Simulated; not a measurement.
# Lu2MoAu2N at 2 levels of theory: results, times and hardware

The system is a crystal of composition Lu2MoAu2N. A run at the r²SCAN level (12 atoms, 4×4×8 k mesh) finished in 3.1 min, on 1 thread of an AMD EPYC 9R45 (Zen 5).

Cell: 12 atoms, space group P4/mbm, edges of 7.248, 7.248 and 4.087 Å, angles of 90°, 17.89 Å³ per atom. Single points with forces, stress and populations, run with an electronic-structure code. Settings: a 4×4×8 k mesh; spin-polarised. Each one ran with 1 thread of an AMD EPYC 9R45 (Zen 5).
- PBE (plane waves to 420 eV with PAW; started from an earlier run; also bands on a path, DOS and fields on a grid): 2.3 min; no gap, pressure 0.0 GPa, largest force 0.003 eV/Å, net moment 1.04 μB
- r²SCAN (plane waves to 500 eV with PAW): 3.1 min; no gap, pressure −2.4 GPa, largest force 0.068 eV/Å, net moment 2.02 μB

No cost ratio is given, since the runs differ in settings.

The r²SCAN run was launched with `dft run input.yaml --threads 1 --pin off --max-ram 2560MiB --backend cpu --events-out ev --progress --plain --runs-dir out`.

Each time is the wall time of a single run on a host shared with other jobs, which makes it rough. The program was a development build of December 2026, and later builds may differ in speed. With spin, its times can include a search for a lower state. Some runs may not have reached the lowest state. The results hold for the settings shown, and need not be converged.
